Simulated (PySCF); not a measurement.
# How long does PBE0 take for C10H26N2Si?

C10H26N2Si (SMILES CCN(CC)[Si](C)(C)N(CC)CC) has 39 atoms, and is taken here as neutral and with spin multiplicity 1. An NMR calculation at the PBE0/pcSseg-1 level (358 basis functions) took 97 s in PySCF, on 2 threads of an AMD EPYC 9R45 (Zen 5). Every run below took under five minutes.

Neighbour distances include: Si–N 1.74 to 1.75 Å, Si–C 1.88 Å, C–N 1.45 Å, C–C 1.52 Å. NMR calculations, run with PySCF 2.14.0 (with in-house routines). Settings: pcSseg-1 (358 functions); density fitting. Hardware for each run: 2 threads of an AMD EPYC 9R45 (Zen 5).

| Method | Mean C shielding (ppm) | Mean H shielding (ppm) | HOMO–LUMO gap (eV) | Wall time | Notes |
| --- | --- | --- | --- | --- | --- |
| PBE0 | 162.4 | 30.01 | 6.89 | 97 s | also fields on a grid |
| ωB97X-D | 162.4 | 30.14 | 10.49 | 89 s |  |

No ratio is drawn from the two times, since the runs differ in settings.

Each time is the wall time of a single run on a shared host, where other jobs can slow it. Results belong to these settings; their convergence is not shown here.
